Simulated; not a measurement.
# Timings for MnNiSb2: PBE and r²SCAN

The system is a crystal of composition MnNiSb2. A run at the r²SCAN level (4 atoms, 12×12×8 k mesh) took 3.9 min, on 1 thread of an Arm Neoverse V1. Every run below took under ten minutes.

Cell: 4 atoms, space group P-3m1, edges of 3.995, 3.995 and 5.462 Å, angles of 90°, 90° and 120°, 18.88 Å³ per atom. Single points with forces, stress and populations, run with an electronic-structure code. Settings: a 12×12×8 k mesh; spin-polarised.

| Method | Basis | Gap (eV) | Pressure (GPa) | Largest force (eV/Å) | Net moment (μB) | Wall time | Hardware | Notes |
| --- | --- | --- | --- | --- | --- | --- | --- | --- |
| PBE | PAW, 420 eV | none | −0.3 | 0.080 | 2.97 | 9.4 min | 1 thread, Arm Neoverse N1 | also analysis of states |
| r²SCAN | PAW, 500 eV | none | 1.3 | 0.475 | 3.70 | 3.9 min | 1 thread, Arm Neoverse V1 |  |

No cost ratio is given, since the runs differ in hardware and settings.

The r²SCAN run was launched with `dft run input.yaml --threads 1 --pin off --max-ram 2560MiB --backend cpu --events-out ev --progress --plain --runs-dir out`.

Times are wall-clock times, each measured once on a host shared with other jobs, which makes it rough. The program was a development build of December 2026, and later builds may differ in speed. With spin, its times can include a search for a lower state. Some runs may not have reached the lowest state. Results belong to these settings; their convergence is not shown here.
